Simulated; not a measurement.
# C6H7NO: results and run times by method

C6H7NO (SMILES O=CNC1=CC=CC1) has 15 atoms, and is taken here as neutral and with spin multiplicity 1. A run at the CCSD(T)/def2-SVP level (147 basis functions) finished in 75 s, on 2 threads of an Arm Neoverse V2.

Neighbour distances include: C–O 1.21 Å, C–N 1.37 to 1.39 Å, C–C 1.35 to 1.51 Å, N–H 1.01 Å. Single points, run with an electronic-structure code. Hardware for each run: 2 threads of an Arm Neoverse V2.

| Method | Basis | Energy (hartree) | Correlation energy (hartree) | HOMO–LUMO gap (eV) | Dipole (D) | Wall time | Notes |
| --- | --- | --- | --- | --- | --- | --- | --- |
| PBE0 | def2-SVPD (219 functions) | −362.14688 | – | 5.03 | 3.07 | 11 s | also forces |
| MP2 | def2-TZVPP (346 functions) | −362.09402 | −1.38882 | – | – | 21 s | 8 frozen orbitals |
| CCSD(T) | def2-SVP (147 functions) | −361.52870 | −1.22895 | – | – | 75 s | 8 frozen orbitals |

No ratio to PBE0/def2-SVPD is drawn for MP2/def2-TZVPP or CCSD(T)/def2-SVP, since the runs differ in settings.

Another geometry was used too. Neighbour distances include: C–O 1.20 Å, C–N 1.36 to 1.39 Å, C–C 1.34 to 1.50 Å, N–H 1.01 Å. Single point, computed with an electronic-structure code. Settings: def2-SVP (147 functions); no search from other starts. r²SCAN-D4 took 3.6 s on 2 threads of an Arm Neoverse V2. Result: energy −362.33354 hartree, HOMO–LUMO gap 3.51 eV.

The CCSD(T)/def2-SVP run was launched with `dft run input.yaml --threads 2 --pin off --max-ram 5220MiB --events-out events.jsonl --progress --plain --runs-dir runs`.

Each time is the wall time of a single run on a shared host, where other jobs can slow it. The program was a development build of December 2026, and later builds may differ in speed. Unless noted, its times include a search for a lower state from other starts. The results hold for the settings shown, and need not be converged.
